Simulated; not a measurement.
# The cost of calculations on C4H6FN

C4H6FN (SMILES CC(C)(F)C#N) has 12 atoms, and is taken here as neutral and with spin multiplicity 1. A run at the CCSD(T)/def2-SVP level (114 basis functions) took 18 s, on 2 threads of an Arm Neoverse V2. Every run below took under a minute.

Neighbour distances: C–F 1.40 Å, C–N 1.16 Å, C–C 1.48 to 1.52 Å, C–H 1.10 Å. Single points, computed with an electronic-structure code. Each run used 2 threads of an Arm Neoverse V2.

| Method | Basis | Energy (hartree) | Correlation energy (hartree) | Wall time | Notes |
| --- | --- | --- | --- | --- | --- |
| MP2 | def2-TZVPP (270 functions) | −310.06940 | −1.10264 | 7.8 s | 6 frozen orbitals |
| CCSD(T) | def2-SVP (114 functions) | −309.56609 | −0.96144 | 18 s | 6 frozen orbitals |

No ratio is drawn from the two times, since the runs differ in settings.

Another geometry was used too. Neighbour distances: C–F 1.39 Å, C–N 1.14 Å, C–C 1.46 to 1.53 Å, C–H 1.09 Å. Single point, run with an electronic-structure code. Settings: def2-SVP (114 functions); no search from other starts. r²SCAN-D4 took 2.1 s on 2 threads of an Arm Neoverse V2. Result: energy −310.20632 hartree, HOMO–LUMO gap 7.73 eV.

The CCSD(T)/def2-SVP run was launched with `dft run input.yaml --threads 2 --pin off --max-ram 5220MiB --events-out events.jsonl --progress --plain --runs-dir runs`.

Times are wall-clock times, each measured once on a shared host, where other jobs can slow it. The times of the program are those of a development build of December 2026. Unless noted, its times include a search for a lower state from other starts. Results belong to these settings; their convergence is not shown here.
